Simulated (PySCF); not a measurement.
# C5H9Cl at 2 levels of theory: results, times and hardware

C5H9Cl (SMILES CC(Cl)C1CC1) has 15 atoms, and is taken here as neutral and with spin multiplicity 1. A run at the B3LYP/def2-SVP level (133 basis functions) needed 6.0 s in PySCF, on 1 thread of an Arm Neoverse V1. Every run below took under a minute.

Neighbour distances: C–Cl 1.81 Å, C–C 1.50 to 1.52 Å, C–H 1.08 to 1.09 Å. NMR calculation, computed with PySCF 2.14.0 (with in-house routines). Settings: pcSseg-1 (154 functions); density fitting; continuum solvent, chloroform. B97-2 took 15 s on 1 thread of an Arm Neoverse V1. Result: mean C shielding 162.2 ppm, mean H shielding 30.46 ppm, HOMO–LUMO gap 8.71 eV.

The geometry is the same as above. Single point, computed with PySCF 2.14.0 (with in-house routines). Settings: def2-SVP (133 functions); density fitting; continuum solvent, chloroform. B3LYP took 6.0 s on 1 thread of an Arm Neoverse V1. Result: energy −655.85282 hartree, HOMO–LUMO gap 8.76 eV, dipole 2.37 D.

Times are wall-clock times, each measured once on a host shared with other jobs, which makes it rough. Results belong to these settings; their convergence is not shown here.
